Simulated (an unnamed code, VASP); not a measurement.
How long does G₀W₀@PBE take for Ba2SeO?

The system is a crystal of composition Ba2SeO. A run at the G₀W₀@PBE level (4 atoms, 4×4×4 k mesh) took 13 min in the unnamed code, on 2 threads of an Arm Neoverse V1.

Cell: 4 atoms, space group R-3m, edges of 7.519 Å, angles of 33°, 28.05 Å³ per atom. Single points, run with the unnamed code. Settings: no spin polarisation.

Method      Basis        k mesh  Gap (eV)  Pressure (GPa)  Largest force (eV/Å)  Wall time  Hardware                    Notes
PBE         PAW, 420 eV  8×8×8   1.76      0.5             0.094                 7.7 s      2 threads, Arm Neoverse V1  also forces, stress and bands on a path
r²SCAN      PAW, 500 eV  6×6×6   2.10      0.0             0.000                 9.4 s      2 threads, Arm Neoverse V1  also forces and stress
HSE06       PAW, 420 eV  4×4×4   2.64      −0.3            0.065                 49 s       4 threads, Arm Neoverse N1  also forces and stress
G₀W₀@HSE06  PAW, 420 eV  4×4×4   3.37      –               –                     24 min     2 threads, Arm Neoverse V1  422 empty bands; screening to 140 eV; contour deformation
G₀W₀@PBE    PAW, 420 eV  4×4×4   2.90      –               –                     13 min     2 threads, Arm Neoverse V1  422 empty bands; screening to 140 eV; contour deformation

No ratio to PBE is drawn for the higher levels, since the runs differ in hardware or settings. The 3.37 eV of G₀W₀@HSE06 is a quasiparticle gap; its starting point has 2.64 eV.

The cell is the same as above. Single points, computed with VASP 6.6.1. Settings: no spin polarisation.

Method    Basis                                k mesh  Gap (eV)  Pressure (GPa)  Largest force (eV/Å)  Hardware                                         Notes
PBE       PAW (Ba_sv, O, Se), 520 eV           8×8×8   1.65      1.5             0.123                 1 MPI rank, Intel Xeon 6975P-C (Granite Rapids)  also forces and stress
r²SCAN    PAW (Ba_sv, O, Se), 520 eV           8×8×8   2.00      0.9             0.030                 1 MPI rank, Intel Xeon 6975P-C (Granite Rapids)  also forces and stress
HSE06     PAW (Ba_sv, O, Se), 520 eV           4×4×4   2.55      0.5             0.102                 1 MPI rank, AMD EPYC (Zen 5)                     also forces, stress and fields on a grid
G₀W₀@PBE  PAW (Ba_sv_GW, O_GW, Se_GW), 500 eV  4×4×4   2.74      –               –                     1 MPI rank, Intel Xeon                           198 bands; screening to 80 eV; PRECFOCK = Fast

The gap is 0.35 eV wider with r²SCAN than with PBE. The 2.74 eV of G₀W₀@PBE is a quasiparticle gap; its starting point has 1.75 eV. r²SCAN and HSE06 include a first step with PBE.

Starting cell: 4 atoms, space group R-3m, edges of 7.571 Å, angles of 32.8°, 28.40 Å³ per atom. Relaxation of cell and atoms, run with VASP 6.6.1. Settings: plane waves to 660 eV with PAW (Ba_sv, O, Se); a 6×6×6 k mesh; no spin polarisation. r²SCAN result: relaxed volume 28.53 Å³/atom, gap 2.04 eV.

r²SCAN includes a first relaxation with PBE.

The G₀W₀@PBE (unnamed code) run was launched with:
    dft run input.yaml --threads 2 --pin off --max-ram 3686MiB --backend cpu --events-out ev --progress --plain --runs-dir out

Times are wall-clock times, each measured once on a shared host, where other jobs can slow it. The unnamed code was a development build of December 2026, and later builds may differ in speed. Gaps are read on the k mesh, which can miss the band edges. Results belong to these settings; their convergence is not shown here.
